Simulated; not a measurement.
# How long does CCSD(T) take for CH4BNSTe?

CH4BNSTe (SMILES C=NB(S)[TeH]) has 9 atoms, and is taken here as neutral and with spin multiplicity 1. A run at the CCSD(T)/def2-TZVPP level (241 basis functions) finished in 71 s, on 4 threads of an AMD EPYC 9R45 (Zen 5). Every run below took under five minutes.

Neighbour distances include: B–Te 2.17 Å, B–S 1.82 Å, C–N 1.25 Å, B–N 1.37 Å. Single points, run with an electronic-structure code. Settings: core potential. Each one ran with 4 threads of an AMD EPYC 9R45 (Zen 5).

| Method | Basis | Energy (hartree) | Correlation energy (hartree) | HOMO–LUMO gap (eV) | Dipole (D) | Wall time | Notes |
| --- | --- | --- | --- | --- | --- | --- | --- |
| LDA | def2-TZVPP (241 functions) | −783.58165 | – | 2.72 | – | 0.85 s |  |
| BLYP-D4 | def2-TZVPP (241 functions) | −786.35607 | – | 2.80 | – | 1.3 s |  |
| B97M-V | def2-TZVPP (241 functions) | −786.32624 | – | 3.34 | – | 4.5 s |  |
| r²SCAN-D4 | def2-TZVPP (241 functions) | −786.44298 | – | 3.25 | 1.82 | 2.5 s | also forces |
| BHLYP-D4 | def2-TZVPP (241 functions) | −786.31407 | – | 6.76 | – | 2.5 s |  |
| HSE06-D4 | def2-TZVPP (241 functions) | −786.14954 | – | 4.05 | – | 2.1 s |  |
| PBE0-D4 | def2-TZVPP (241 functions) | −786.16574 | – | 4.82 | – | 1.7 s |  |
| PBE-QIDH | def2-TZVPP (241 functions) | −785.88703 | – | – | – | 3.2 s | 12 frozen orbitals |
| MP2 | def2-QZVPP (443 functions) | −785.28749 | −1.30532 | – | – | 10 s | 12 frozen orbitals |
| RPA@PBE | def2-TZVPP (241 functions) | −785.54378 | −1.64071 | – | – | 5.5 s | 12 frozen orbitals |
| CCSD(T) | def2-TZVPP (241 functions) | −785.11801 | −1.15395 | – | – | 71 s | 12 frozen orbitals |

At the same numerical settings on the same kind of machine, PBE-QIDH/def2-TZVPP took about 2.4 times as long as BLYP-D4/def2-TZVPP, RPA@PBE/def2-TZVPP about 4.2 times and CCSD(T)/def2-TZVPP about 55 times. No ratio to BLYP-D4/def2-TZVPP is drawn for r²SCAN-D4/def2-TZVPP or MP2/def2-QZVPP, since the runs differ in settings.

Each time is the wall time of a single run on a host shared with other jobs, which makes it rough. The program was a development build of December 2026, and later builds may differ in speed. Unless noted, its times include a search for a lower state from other starts. Results belong to these settings; their convergence is not shown here.
